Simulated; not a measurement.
# How long does r²SCAN take for GeSi3?

The system is a crystal of composition GeSi3. A run at the r²SCAN level (8 atoms, 10×10×10 k mesh) needed 60 s, on 1 thread of an Intel Xeon 6975P-C (Granite Rapids). Every run below took under five minutes.

Cell: 8 atoms, space group I-42d, edges of 6.777 Å, angles of 131.8°, 131.8° and 70.5°, 21.17 Å³ per atom. Single points, computed with an electronic-structure code. Settings: a 10×10×10 k mesh; no spin polarisation. Each run used 1 thread of an Intel Xeon 6975P-C (Granite Rapids).
- PBE (plane waves to 420 eV with PAW; started from an earlier run; also bands on a path): 43 s; gap 0.59 eV
- r²SCAN (plane waves to 500 eV with PAW; also forces and stress): 60 s; gap 0.78 eV, pressure −1.8 GPa, largest force 0.087 eV/Å

No cost ratio is given, since the runs differ in settings.

The r²SCAN run was launched with `dft run input.yaml --threads 1 --pin off --max-ram 2560MiB --backend cpu --events-out ev --progress --plain --runs-dir out`.

Each time is the wall time of a single run on a shared host, where other jobs can slow it. The times of the program are those of a development build of December 2026. Gaps are read on the k mesh, which can miss the band edges. Results belong to these settings; their convergence is not shown here.
